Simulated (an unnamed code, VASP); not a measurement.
BaZn2Si2O7: results and run times by method

The system is a periodic cell of composition BaZn2Si2O7. A run at the r²SCAN level (24 atoms, 4×4×4 k mesh) took 3.8 min in the unnamed code, on 1 thread of an Arm Neoverse V1.

Cell: 24 atoms, space group Cmcm, edges of 7.668, 7.668 and 6.712 Å, angles of 90°, 90° and 62.9°, 14.63 Å³ per atom. Single points with forces, stress, populations and field gradients, computed with the unnamed code. Settings: a 4×4×4 k mesh; no spin polarisation. Hardware for each run: 1 thread of an Arm Neoverse V1.

Method  Basis        Gap (eV)  Pressure (GPa)  Largest force (eV/Å)  Wall time  Notes
PBE     PAW, 420 eV  3.35      −0.8            0.049                 1.8 min
r²SCAN  PAW, 500 eV  3.87      −5.1            0.416                 3.8 min    also fields on a grid

No ratio is drawn from the two times, since the runs differ in settings.

The cell is the same as above. Single point with forces, stress and field gradients, run with VASP 6.6.1. Settings: plane waves to 580 eV with PAW (Ba_sv, O, Si, Zn); a 4×4×4 k mesh; no spin polarisation. r²SCAN result: gap 3.85 eV, pressure −4.6 GPa, largest force 0.427 eV/Å.

The r²SCAN (unnamed code) run was launched with:
    dft run input.yaml --threads 1 --pin off --max-ram 2560MiB --backend cpu --events-out ev --progress --plain --runs-dir out

Times are wall-clock times, each measured once on a shared host, where other jobs can slow it. The unnamed code was a development build of December 2026, and later builds may differ in speed. Gaps are read on the k mesh, which can miss the band edges. Results belong to these settings; their convergence is not shown here.
